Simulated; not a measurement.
What PBE and r²SCAN cost for Cu2CdSiS4

The system is a crystal of composition Cu2CdSiS4. A run at the r²SCAN level (8 atoms, 8×8×8 k mesh) finished in 69 s, on 2 threads of an Arm Neoverse V2.

Cell: 8 atoms, space group I-4, edges of 6.564 Å, angles of 131.9°, 131.9° and 70.4°, 19.20 Å³ per atom. Single points with forces, stress and bands on a path, run with an electronic-structure code. Settings: an 8×8×8 k mesh; no spin polarisation. Each one ran with 2 threads of an Arm Neoverse V2.

Method  Basis        Gap (eV)  Pressure (GPa)  Largest force (eV/Å)  Wall time
PBE     PAW, 420 eV  1.24      2.1             0.145                 34 s
r²SCAN  PAW, 500 eV  1.64      0.0             0.002                 69 s

No cost ratio is given, since the runs differ in settings.

The r²SCAN run was launched with:
    dft run input.yaml --threads 2 --pin off --max-ram 3686MiB --backend cpu --events-out ev --progress --plain --runs-dir out

Each time is the wall time of a single run on a host shared with other jobs, which makes it rough. The times of the program are those of a development build of December 2026. Gaps are read on the k mesh, which can miss the band edges. Results belong to these settings; their convergence is not shown here.
